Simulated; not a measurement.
# K7Ta8CrO24 at 2 levels of theory: results, times and hardware

The system is a supercell of composition K7Ta8CrO24 with a charge of −1 per cell. A run at the HSE06 level (40 atoms, 1×1×1 shifted k mesh) needed 2.1 min, on 7 threads of an Arm Neoverse V2. Every run below took under five minutes.

Starting cell: 40 atoms, edges of 7.971 Å, angles of 90°, 12.66 Å³ per atom. Relaxation of the atoms, run with an electronic-structure code. Further output: populations. Settings: plane waves to 420 eV with PAW; a 1×1×1 shifted k mesh; spin-polarised; symmetry off. PBEsol took 1.8 min on 7 threads of an Arm Neoverse V2. Result: gap 0.12 eV, net moment 2.00 μB.

Cell: 40 atoms, edges of 7.971 Å, angles of 90°, 12.66 Å³ per atom. Its atoms' positions may differ from those above. Single point with forces, populations and analysis of states, computed with an electronic-structure code. Settings: plane waves to 420 eV with PAW; a 1×1×1 shifted k mesh; no spin polarisation; symmetry off. HSE06 took 2.1 min on 7 threads of an Arm Neoverse V2. Result: gap 1.05 eV, largest force 0.963 eV/Å.

At one k point in this cell, the results of HSE06 may be off. The forces show that the atoms are well away from equilibrium.

The HSE06 run was launched with `dft run in.yaml --threads 7 --pin off --max-ram 13300MiB --runs-dir r --events-out ev --progress --plain`.

Times are wall-clock times, each measured once on a shared host, where other jobs can slow it. The program was a development build of December 2026, and later builds may differ in speed. With spin, its times can include a search for a lower state. Gaps lie between the cell's highest filled and lowest empty level on the k mesh. The 1×1×1 mesh is coarse, and a denser one would cost more. Results belong to these settings; their convergence is not shown here.
